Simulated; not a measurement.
# BSi2NH6F2: results and run times by method

BSi2NH6F2 (SMILES FBN([SiH3])[SiH2]F) has 12 atoms, and is taken here as neutral and with spin multiplicity 1. A run at the CCSD(T)/def2-SVP level (122 basis functions) needed 7.5 s, on 2 threads of an Intel Xeon 6975P-C (Granite Rapids). Every run below took under ten seconds.

Neighbour distances include: Si–F 1.62 Å, Si–N 1.74 to 1.78 Å, B–F 1.33 Å, B–N 1.42 Å. Single points, computed with an electronic-structure code. Each run used 2 threads of an Intel Xeon 6975P-C (Granite Rapids).
- PBE0 (def2-SVPD, 182 functions; also forces): 4.5 s; energy −861.15924 hartree, HOMO–LUMO gap 8.66 eV, dipole 1.40 D
- MP2 (def2-TZVPP, 292 functions; 14 frozen orbitals): 6.0 s; energy −860.78811 hartree, correlation energy −1.04771 hartree
- CCSD(T) (def2-SVP, 122 functions; 14 frozen orbitals): 7.5 s; energy −860.06183 hartree, correlation energy −0.88351 hartree

No ratio to PBE0/def2-SVPD is drawn for MP2/def2-TZVPP or CCSD(T)/def2-SVP, since the runs differ in settings.

Another geometry was used too. Neighbour distances include: Si–F 1.61 Å, Si–N 1.74 to 1.78 Å, B–F 1.33 Å, B–N 1.40 Å. Single point, computed with an electronic-structure code. Settings: def2-SVP (122 functions); no search from other starts. r²SCAN-D4 took 1.4 s on 2 threads of an Intel Xeon 6975P-C (Granite Rapids). Result: energy −861.48538 hartree, HOMO–LUMO gap 7.07 eV.

The CCSD(T)/def2-SVP run was launched with `dft run input.yaml --threads 2 --pin off --max-ram 5220MiB --events-out events.jsonl --progress --plain --runs-dir runs`.

Each time is the wall time of a single run on a shared host, where other jobs can slow it. The program was a development build of December 2026, and later builds may differ in speed. Unless noted, its times include a search for a lower state from other starts. The results hold for the settings shown, and need not be converged.
